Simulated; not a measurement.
# Timings for W3O8: PBE, PBE0 and more

W3O8 has 11 atoms, and is taken here as neutral and with spin multiplicity 5, which need not be its ground state. A run at the PBE0-D4/def2-TZVP level (368 basis functions) needed 76 s, on 4 threads of an Arm Neoverse V2, building on an earlier run. Every run below took under five minutes.

Neighbour distances: W–W 3.25 to 3.28 Å, W–O 1.72 to 1.97 Å. Single points, computed with an electronic-structure code. Settings: def2-TZVP (368 functions); unrestricted; no search from other starts; core potential; started from an earlier run. Hardware for each run: 4 threads of an Arm Neoverse V2.

| Method | Energy (hartree) | Wall time |
| --- | --- | --- |
| PBE-D4 | −803.33188 | 22 s |
| revPBE-D4 | −803.85210 | 20 s |
| r²SCAN-D4 | −803.60350 | 53 s |
| PBE0-D4 | −803.04504 | 76 s |

No ratio to PBE-D4 is drawn for r²SCAN-D4 or PBE0-D4, because of a start from an earlier run.

The PBE0-D4 run was launched with `dft run in.yaml --threads 4 --pin off --events-out ev --progress --plain --max-ram 6963MiB`.

Times are wall-clock times, each measured once on a host shared with other jobs, which makes it rough. The program was a development build of December 2026, and later builds may differ in speed. Results belong to these settings; their convergence is not shown here.
